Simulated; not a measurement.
# What PBE and CCSD(T) cost for AlB2H5S

AlB2H5S has 9 atoms, and is taken here as neutral and with spin multiplicity 1. A run at the CCSD(T)/def2-TZVPP level (216 basis functions) needed 84 s, on 2 threads of an Arm Neoverse V1. Every run below took under five minutes.

Neighbour distances include: Al–S 2.50 Å, B–S 1.75 to 2.00 Å, Al–B 2.06 to 2.40 Å, Al–H 1.59 Å. Single points, run with an electronic-structure code. Settings: def2-TZVPP (216 functions). Hardware for each run: 2 threads of an Arm Neoverse V1.

| Method | Energy (hartree) | Correlation energy (hartree) | HOMO–LUMO gap (eV) | Wall time | Notes |
| --- | --- | --- | --- | --- | --- |
| PBE-D4 | −692.96782 | – | – | 3.3 s |  |
| r²SCAN-D4 | −693.27015 | – | – | 7.5 s |  |
| B3LYP-D4 | −693.42185 | – | – | 4.2 s |  |
| PBE0-D4 | −693.03650 | – | 4.52 | 4.6 s |  |
| ωB97M-V | −693.27982 | – | – | 14 s |  |
| CCSD(T) | −692.30134 | −0.56274 | – | 84 s | 12 frozen orbitals |

At the same numerical settings on the same kind of machine, r²SCAN-D4 took about 2.3 times as long as PBE-D4, ωB97M-V about 4.2 times and CCSD(T) about 25 times.

The CCSD(T) run was launched with `dft run in.yaml --threads 2 --pin off --events-out ev --progress --plain --max-ram 4352MiB`.

Each time is the wall time of a single run on a shared host, where other jobs can slow it. The times of the program are those of a development build of December 2026. Unless noted, its times include a search for a lower state from other starts. The results hold for the settings shown, and need not be converged.
